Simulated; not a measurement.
# B2Br2F4: results and run times by method

B2Br2F4 (SMILES F[B-]1(F)[Br+][B-](F)(F)[Br+]1) has 8 atoms, and is taken here as neutral and with spin multiplicity 1. A run at the CCSD(T)/def2-SVP level (148 basis functions) finished in 57 s, on 4 threads of an Arm Neoverse V2. Every run below took under a minute.

Neighbour distances: B–Br 2.15 Å, B–F 1.32 Å. Single points, computed with an electronic-structure code. Each one ran with 4 threads of an Arm Neoverse V2.

| Method | Basis | Energy (hartree) | Correlation energy (hartree) | HOMO–LUMO gap (eV) | Wall time | Notes |
| --- | --- | --- | --- | --- | --- | --- |
| LDA | def2-TZVPP (282 functions) | −5587.71486 | – | 5.54 | 1.9 s |  |
| BLYP-D4 | def2-TZVPP (282 functions) | −5597.89577 | – | 5.52 | 3.4 s |  |
| B97M-V | def2-TZVPP (282 functions) | −5596.83196 | – | 6.36 | 14 s |  |
| r²SCAN-D4 | def2-TZVPP (282 functions) | −5597.66472 | – | 6.13 | 8.5 s | also forces |
| BHLYP-D4 | def2-TZVPP (282 functions) | −5597.70319 | – | 10.09 | 7.5 s |  |
| HSE06-D4 | def2-TZVPP (282 functions) | −5596.83548 | – | 7.08 | 8.0 s |  |
| PBE0-D4 | def2-TZVPP (282 functions) | −5596.84544 | – | 7.87 | 7.0 s |  |
| PBE-QIDH | def2-TZVPP (282 functions) | −5596.17017 | – | – | 13 s | 24 frozen orbitals |
| MP2 | def2-TZVPP (282 functions) | −5594.19227 | −1.75637 | – | 8.5 s | 24 frozen orbitals |
| RPA@PBE | def2-TZVPP (282 functions) | −5594.92622 | −2.59741 | – | 11 s | 24 frozen orbitals |
| CCSD(T) | def2-SVP (148 functions) | −5592.66339 | −1.41550 | – | 57 s | 24 frozen orbitals |

On like hardware and at like settings, PBE-QIDH/def2-TZVPP took about 6.7 times as long as LDA/def2-TZVPP, MP2/def2-TZVPP about 4.6 times and RPA@PBE/def2-TZVPP about 5.7 times. No ratio to LDA/def2-TZVPP is drawn for r²SCAN-D4/def2-TZVPP or CCSD(T)/def2-SVP, since the runs differ in settings.

The CCSD(T)/def2-SVP run was launched with `dft run in.yaml --threads 4 --pin off --events-out ev --progress --plain --max-ram 11315MiB`.

Times are wall-clock times, each measured once on a host shared with other jobs, which makes it rough. The program was a development build of December 2026, and later builds may differ in speed. Unless noted, its times include a search for a lower state from other starts. Results belong to these settings; their convergence is not shown here.
